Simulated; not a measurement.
The cost of calculations on B2H3OBr

B2H3OBr (SMILES BB(O)Br) has 7 atoms, and is taken here as neutral and with spin multiplicity 1. A run at the CCSD(T)/def2-TZVPP level (183 basis functions) finished in 1.7 min, on 2 threads of an Arm Neoverse V1.

Neighbour distances include: B–Br 1.97 Å, B–O 1.34 Å, B–B 1.66 Å, O–H 0.96 Å. Single points, run with an electronic-structure code. Hardware for each run: 2 threads of an Arm Neoverse V1.

Method      Basis                       Energy (hartree)  Correlation energy (hartree)  HOMO–LUMO gap (eV)  Dipole (D)  Wall time  Notes
LDA         def2-TZVPP (183 functions)  −2696.30238       –                             3.90                –           1.4 s
revPBE-D4   def2-TZVPP (183 functions)  −2700.73778       –                             4.16                –           2.5 s
B97M-V      def2-TZVPP (183 functions)  −2700.52387       –                             4.71                –           13 s
r²SCAN-D4   def2-TZVPP (183 functions)  −2700.89954       –                             4.73                1.30        6.0 s      also forces
HSE06-D4    def2-TZVPP (183 functions)  −2700.53471       –                             5.54                –           4.0 s
PBE0-D4     def2-TZVPP (183 functions)  −2700.53761       –                             6.32                –           3.7 s
r²SCAN0-D4  def2-TZVPP (183 functions)  −2700.88581       –                             6.72                –           6.5 s
PBE-QIDH    def2-TZVPP (183 functions)  −2700.20631       –                             –                   –           7.5 s      12 frozen orbitals
MP2         def2-QZVPP (350 functions)  −2699.62034       −1.05741                      –                   –           22 s       12 frozen orbitals
RPA@PBE     def2-TZVPP (183 functions)  −2699.58938       −1.12914                      –                   –           5.5 s      12 frozen orbitals
CCSD(T)     def2-TZVPP (183 functions)  −2699.26854       −0.76076                      –                   –           1.7 min    12 frozen orbitals

With matching settings and hardware, PBE-QIDH/def2-TZVPP took about 5.2 times as long as LDA/def2-TZVPP, RPA@PBE/def2-TZVPP about 3.8 times and CCSD(T)/def2-TZVPP about 71 times. No ratio to LDA/def2-TZVPP is drawn for r²SCAN-D4/def2-TZVPP or MP2/def2-QZVPP, since the runs differ in settings.

The CCSD(T)/def2-TZVPP run was launched with:
    dft run in.yaml --threads 2 --pin off --events-out ev --progress --plain --max-ram 4352MiB

Times are wall-clock times, each measured once on a host shared with other jobs, which makes it rough. The program was a development build of December 2026, and later builds may differ in speed. Unless noted, its times include a search for a lower state from other starts. Results belong to these settings; their convergence is not shown here.
